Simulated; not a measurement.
# What HF and r²SCAN cost for C4H4F4Se

C4H4F4Se (SMILES FC=CC[Se]C(F)(F)F) has 13 atoms, and is taken here as neutral and with spin multiplicity 1. A run at the r²SCAN-D4/def2-SVP level (164 basis functions) took 3.3 s, on 4 threads of an Arm Neoverse V1. Every run below took under ten seconds.

Neighbour distances: C–Se 1.97 to 2.00 Å, C–F 1.33 to 1.34 Å, C–C 1.32 to 1.48 Å, C–H 1.08 to 1.09 Å. Single points, run with an electronic-structure code. Hardware for each run: 4 threads of an Arm Neoverse V1.
- r²SCAN-D4 (def2-SVP, 164 functions; no search from other starts): 3.3 s; energy −2954.75170 hartree
- HF (STO-3G, 62 functions): 0.44 s; energy −2917.62697 hartree

No ratio is drawn from the two times, since the runs differ in settings.

The r²SCAN-D4/def2-SVP run was launched with `dft run input.yaml --threads 4 --pin off --max-ram 7830MiB --events-out events.jsonl --progress --plain --runs-dir runs`.

Each time is the wall time of a single run on a shared host, where other jobs can slow it. The times of the program are those of a development build of December 2026. Unless noted, its times include a search for a lower state from other starts. The results hold for the settings shown, and need not be converged.
